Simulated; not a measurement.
# RbPdCl3 at 2 levels of theory: results, times and hardware

The system is a crystal of composition RbPdCl3. A run at the r²SCAN level (5 atoms, 10×10×10 k mesh) needed 2.8 min, on 1 thread of an Intel Xeon 6975P-C (Granite Rapids). Every run below took under five minutes.

Cell: 5 atoms, space group I4mm, edges of 7.497 Å, angles of 142.4°, 142.4° and 54.2°, 31.17 Å³ per atom. Single points with forces, stress and populations, run with an electronic-structure code. Settings: a 10×10×10 k mesh; spin-polarised. Hardware for each run: 1 thread of an Intel Xeon 6975P-C (Granite Rapids).

| Method | Basis | Gap (eV) | Pressure (GPa) | Largest force (eV/Å) | Net moment (μB) | Wall time | Notes |
| --- | --- | --- | --- | --- | --- | --- | --- |
| PBE | PAW, 420 eV | none | 0.0 | 0.002 | 0.61 | 4.5 min | also bands on a path, DOS, Bader charges and fields on a grid |
| r²SCAN | PAW, 500 eV | none | −0.6 | 0.246 | 1.06 | 2.8 min |  |

No cost ratio is given, since the runs differ in settings.

The r²SCAN run was launched with `dft run input.yaml --threads 1 --pin off --max-ram 2560MiB --backend cpu --events-out ev --progress --plain --runs-dir out`.

Each time is the wall time of a single run on a host shared with other jobs, which makes it rough. The times of the program are those of a development build of December 2026. With spin, its times can include a search for a lower state. Some runs may not have reached the lowest state. Results belong to these settings; their convergence is not shown here.
